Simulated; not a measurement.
# How long does CCSD(T) take for CH6O2SSi?

CH6O2SSi (SMILES O[SiH2]OCS) has 11 atoms, and is taken here as neutral and with spin multiplicity 1. A run at the CCSD(T)/def2-TZVPP level (261 basis functions) finished in 3.1 min, on 4 threads of an Arm Neoverse V2. Every run below took under five minutes.

Neighbour distances include: Si–O 1.64 to 1.65 Å, C–S 1.82 Å, C–O 1.39 Å, S–H 1.34 Å. Single points, run with an electronic-structure code. Each one ran with 4 threads of an Arm Neoverse V2.

| Method | Basis | Energy (hartree) | Correlation energy (hartree) | HOMO–LUMO gap (eV) | Dipole (D) | Wall time | Notes |
| --- | --- | --- | --- | --- | --- | --- | --- |
| PBE-D4 | def2-TZVPP (261 functions) | −879.50541 | – | 5.43 | 1.57 | 2.7 s | also forces |
| r²SCAN-D4 | def2-TZVPP (261 functions) | −879.88852 | – | 6.04 | 1.57 | 5.5 s | also forces |
| PBE0-D4 | def2-TZVPP (261 functions) | −879.57246 | – | 7.65 | – | 3.5 s |  |
| ωB97M-V | def2-TZVPP (261 functions) | −879.92726 | – | 11.71 | 1.66 | 13 s | also forces |
| ωB97X-V | def2-TZVPP (261 functions) | −879.87004 | – | 12.15 | – | 8.5 s |  |
| B2PLYP | def2-TZVPP (261 functions) | −879.65727 | – | – | – | 6.0 s | 13 frozen orbitals |
| MP2 | def2-QZVPP (491 functions) | −878.80280 | −1.02583 | – | – | 23 s | 13 frozen orbitals |
| CCSD(T) | def2-TZVPP (261 functions) | −878.77900 | −1.03218 | – | – | 3.1 min | 13 frozen orbitals |

At the same numerical settings on the same kind of machine, r²SCAN-D4/def2-TZVPP took about 2.0 times as long as PBE-D4/def2-TZVPP, and ωB97M-V/def2-TZVPP about 4.6 times. No ratio to PBE-D4/def2-TZVPP is drawn for the other higher levels, since the runs differ in settings.

The CCSD(T)/def2-TZVPP run was launched with `dft run in.yaml --threads 4 --pin off --events-out ev --progress --plain --max-ram 10444MiB`.

Times are wall-clock times, each measured once on a host shared with other jobs, which makes it rough. The program was a development build of December 2026, and later builds may differ in speed. Unless noted, its times include a search for a lower state from other starts. Results belong to these settings; their convergence is not shown here.
